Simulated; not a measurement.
# The cost of calculations on C4H9B

C4H9B (SMILES CCB1CC1) has 14 atoms, and is taken here as neutral and with spin multiplicity 1. A run at the CCSD(T)/def2-TZVPP level (281 basis functions) took 3.5 min, on 4 threads of an Arm Neoverse V1. Every run below took under five minutes.

Neighbour distances: C–C 1.54 to 1.55 Å, B–C 1.53 to 1.55 Å, C–H 1.09 Å. Single points, run with an electronic-structure code. Hardware for each run: 4 threads of an Arm Neoverse V1.

| Method | Basis | Energy (hartree) | Correlation energy (hartree) | HOMO–LUMO gap (eV) | Dipole (D) | Wall time | Notes |
| --- | --- | --- | --- | --- | --- | --- | --- |
| PBE-D4 | def2-TZVPP (281 functions) | −182.45060 | – | 3.92 | 0.58 | 2.8 s | also forces |
| r²SCAN-D4 | def2-TZVPP (281 functions) | −182.59537 | – | 4.53 | 0.59 | 5.5 s | also forces |
| PBE0-D4 | def2-TZVPP (281 functions) | −182.48699 | – | 6.21 | – | 3.0 s |  |
| ωB97M-V | def2-TZVPP (281 functions) | −182.60584 | – | 10.49 | 0.62 | 12 s | also forces |
| ωB97X-V | def2-TZVPP (281 functions) | −182.66358 | – | 10.85 | – | 8.0 s |  |
| B2PLYP | def2-TZVPP (281 functions) | −182.52895 | – | – | – | 6.0 s | 5 frozen orbitals |
| MP2 | def2-QZVPP (555 functions) | −182.25634 | −0.83373 | – | – | 30 s | 5 frozen orbitals |
| CCSD(T) | def2-TZVPP (281 functions) | −182.28450 | −0.87031 | – | – | 3.5 min | 5 frozen orbitals |

At the same numerical settings on the same kind of machine, r²SCAN-D4/def2-TZVPP took about 2.0 times as long as PBE-D4/def2-TZVPP, and ωB97M-V/def2-TZVPP about 4.3 times. No ratio to PBE-D4/def2-TZVPP is drawn for the other higher levels, since the runs differ in settings.

The CCSD(T)/def2-TZVPP run was launched with `dft run in.yaml --threads 4 --pin off --events-out ev --progress --plain --max-ram 10444MiB`.

Times are wall-clock times, each measured once on a shared host, where other jobs can slow it. The times of the program are those of a development build of December 2026. Unless noted, its times include a search for a lower state from other starts. Results belong to these settings; their convergence is not shown here.
